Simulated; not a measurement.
# Ga7 at 3 levels of theory: results, times and hardware

Ga7 has 7 atoms, and is taken here with a charge of +1 and with spin multiplicity 1. A run at the PBE0-D4/def2-TZVP level (336 basis functions) needed 32 s, on 4 threads of an Arm Neoverse V2. Every run below took under a minute.

Neighbour distances: Ga–Ga 2.52 to 2.88 Å. Single points, computed with an electronic-structure code. Settings: def2-TZVP (336 functions); no search from other starts. Hardware for each run: 4 threads of an Arm Neoverse V2.
- PBE-D4 (started from an earlier run): 9.5 s; energy −13471.92223 hartree, HOMO–LUMO gap 0.98 eV
- B97M-V (started from an earlier run): 41 s; energy −13471.29726 hartree, HOMO–LUMO gap 1.10 eV
- PBE0-D4: 32 s; energy −13472.15121 hartree, HOMO–LUMO gap 2.11 eV

No ratio to PBE-D4 is drawn for B97M-V or PBE0-D4, because of different settings or a start from an earlier run.

The PBE0-D4 run was launched with `dft run in.yaml --threads 4 --pin off --events-out ev --progress --plain --max-ram 6963MiB`.

Each time is the wall time of a single run on a host shared with other jobs, which makes it rough. The program was a development build of December 2026, and later builds may differ in speed. Results belong to these settings; their convergence is not shown here.
